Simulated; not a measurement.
# RbPbP: results and run times by method

The system is a crystal of composition RbPbP. A relaxation of cell and atoms at the r²SCAN+rVV10 level (6 atoms, 6×6×6 k mesh) finished in 4.4 min, on 2 threads of an Arm Neoverse V1. Every run below took under five minutes.

Starting cell: 6 atoms, space group R-3m, edges of 14.141 Å, angles of 17.4°, 36.61 Å³ per atom. Relaxation of cell and atoms, computed with an electronic-structure code. Further output: fields on a grid. Settings: plane waves to 500 eV with PAW; a 6×6×6 k mesh; no spin polarisation. r²SCAN+rVV10 took 4.4 min on 2 threads of an Arm Neoverse V1. Result: relaxed volume 37.81 Å³/atom, no gap.

Starting cell: 6 atoms, space group P1, edges of 14.249, 14.200 and 14.216 Å, angles of 17.3°, 17.3° and 17.1°, 36.65 Å³ per atom. Relaxation of cell and atoms, run with an electronic-structure code. Settings: plane waves to 420 eV with PAW; a 6×6×6 k mesh; no spin polarisation. PBEsol took 4.6 min on 2 threads of an Arm Neoverse V1. Result: relaxed volume 37.33 Å³/atom, gap 0.04 eV.

The r²SCAN+rVV10 run was launched with `dft run input.yaml --threads 2 --pin off --max-ram 2211MiB --backend cpu --events-out ev --progress --plain --runs-dir out`.

Times are wall-clock times, each measured once on a shared host, where other jobs can slow it. The times of the program are those of a development build of December 2026. Gaps are read on the k mesh, which can miss the band edges. Results belong to these settings; their convergence is not shown here.
